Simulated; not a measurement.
# What MP2 and CCSD(T) cost for CH3F2NZn

CH3F2NZn (SMILES FC(F)[NH][ZnH]) has 8 atoms, and is taken here as neutral and with spin multiplicity 1. A run at the CCSD(T)/def2-SVP level (102 basis functions) finished in 15 s, on 2 threads of an Intel Xeon at 2.7 GHz. Every run below took under a minute.

Neighbour distances include: Zn–N 1.85 Å, C–F 1.37 Å, C–N 1.38 Å, Zn–H 1.53 Å. Single points, run with an electronic-structure code. Hardware for each run: 2 threads of an Intel Xeon at 2.7 GHz.
- MP2 (def2-TZVPP, 230 functions; 9 frozen orbitals): 6.6 s; energy −2072.58896 hartree, correlation energy −1.71508 hartree
- CCSD(T) (def2-SVP, 102 functions; 9 frozen orbitals): 15 s; energy −2071.33655 hartree, correlation energy −1.06571 hartree

No cost ratio is given, since the runs differ in settings.

The CCSD(T)/def2-SVP run was launched with `dft run input.yaml --threads 2 --pin off --max-ram 4350MiB --events-out events.jsonl --progress --plain --runs-dir runs`.

Times are wall-clock times, each measured once on a shared host, where other jobs can slow it. The program was a development build of December 2026, and later builds may differ in speed. Unless noted, its times include a search for a lower state from other starts. Results belong to these settings; their convergence is not shown here.
